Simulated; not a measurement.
# What LDA and CCSD(T) cost for C2H7FSi2

C2H7FSi2 (SMILES C=C([SiH3])[SiH2]F) has 12 atoms, and is taken here as neutral and with spin multiplicity 1. A run at the CCSD(T)/def2-TZVPP level (275 basis functions) needed 3.1 min, on 4 threads of an Arm Neoverse V1. Every run below took under five minutes.

Neighbour distances include: Si–F 1.60 Å, Si–C 1.85 to 1.87 Å, C–C 1.34 Å, Si–H 1.48 to 1.49 Å. Single points, computed with an electronic-structure code. Hardware for each run: 4 threads of an Arm Neoverse V1.

| Method | Basis | Energy (hartree) | Correlation energy (hartree) | HOMO–LUMO gap (eV) | Dipole (D) | Wall time | Notes |
| --- | --- | --- | --- | --- | --- | --- | --- |
| LDA | def2-TZVPP (275 functions) | −755.64886 | – | 5.04 | – | 1.4 s |  |
| BLYP-D4 | def2-TZVPP (275 functions) | −759.34354 | – | 5.11 | – | 2.4 s |  |
| B97M-V | def2-TZVPP (275 functions) | −759.20015 | – | 5.55 | – | 12 s |  |
| r²SCAN-D4 | def2-TZVPP (275 functions) | −759.23829 | – | 5.52 | 1.02 | 6.0 s | also forces |
| HSE06-D4 | def2-TZVPP (275 functions) | −758.92266 | – | 6.44 | – | 3.9 s |  |
| PBE0-D4 | def2-TZVPP (275 functions) | −758.94561 | – | 7.22 | – | 3.6 s |  |
| ωB97X-V | def2-TZVPP (275 functions) | −759.23426 | – | 11.77 | – | 9.5 s |  |
| PBE-QIDH | def2-TZVPP (275 functions) | −758.74707 | – | – | – | 6.5 s | 13 frozen orbitals |
| MP2 | def2-QZVPP (521 functions) | −758.17033 | −0.88324 | – | – | 27 s | 13 frozen orbitals |
| RPA@PBE | def2-TZVPP (275 functions) | −758.59063 | −1.39736 | – | – | 6.5 s | 13 frozen orbitals |
| CCSD(T) | def2-TZVPP (275 functions) | −758.16501 | −0.90462 | – | – | 3.1 min | 13 frozen orbitals |

With matching settings and hardware, PBE-QIDH/def2-TZVPP took about 4.5 times as long as LDA/def2-TZVPP, RPA@PBE/def2-TZVPP about 4.5 times and CCSD(T)/def2-TZVPP about 130 times. No ratio to LDA/def2-TZVPP is drawn for r²SCAN-D4/def2-TZVPP or MP2/def2-QZVPP, since the runs differ in settings.

The CCSD(T)/def2-TZVPP run was launched with `dft run in.yaml --threads 4 --pin off --events-out ev --progress --plain --max-ram 10444MiB`.

Times are wall-clock times, each measured once on a host shared with other jobs, which makes it rough. The times of the program are those of a development build of December 2026. Unless noted, its times include a search for a lower state from other starts. Results belong to these settings; their convergence is not shown here.
